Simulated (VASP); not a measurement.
# Cu2ZnPSe4: results and run times by method

The system is a crystal of composition Cu2ZnPSe4. A run at the r²SCAN level (8 atoms, 7×7×7 k mesh) finished in 24 min in VASP, with 1 MPI rank on an Intel Xeon.

Cell: 8 atoms, space group I-42m, edges of 5.564, 5.564 and 6.744 Å, angles of 65.6°, 65.6° and 90°, 21.19 Å³ per atom. Single point with forces, stress and fields on a grid, computed with VASP 6.6.1. Settings: plane waves to 660 eV with PAW (Cu, P, Se, Zn); a 7×7×7 k mesh; no spin polarisation. r²SCAN took 24 min with 1 MPI rank on an Intel Xeon. Result: no gap, pressure 2.0 GPa, largest force 0.562 eV/Å.

The forces show that the atoms are well away from equilibrium. The time of r²SCAN includes a first step with PBE, which took 7.5 min.

Another cell: 8 atoms, space group I-42m, edges of 5.562, 5.562 and 6.741 Å, angles of 65.6°, 65.6° and 90°, 21.17 Å³ per atom. Single point with forces and stress, computed with VASP 6.6.1. Settings: plane waves to 600 eV with PAW (Cu, P, Se, Zn); a 7×7×7 k mesh; no spin polarisation. PBE took 6.3 min with 1 MPI rank on an AMD EPYC (Zen 5). Result: no gap, pressure 4.3 GPa, largest force 0.584 eV/Å.

The forces show that the atoms are well away from equilibrium.

Each step of the r²SCAN run was launched with `mpirun -np 1 vasp_std > vasp.out`.

Each time is the wall time of a single run on a shared host, where other jobs can slow it. Results belong to these settings; their convergence is not shown here.
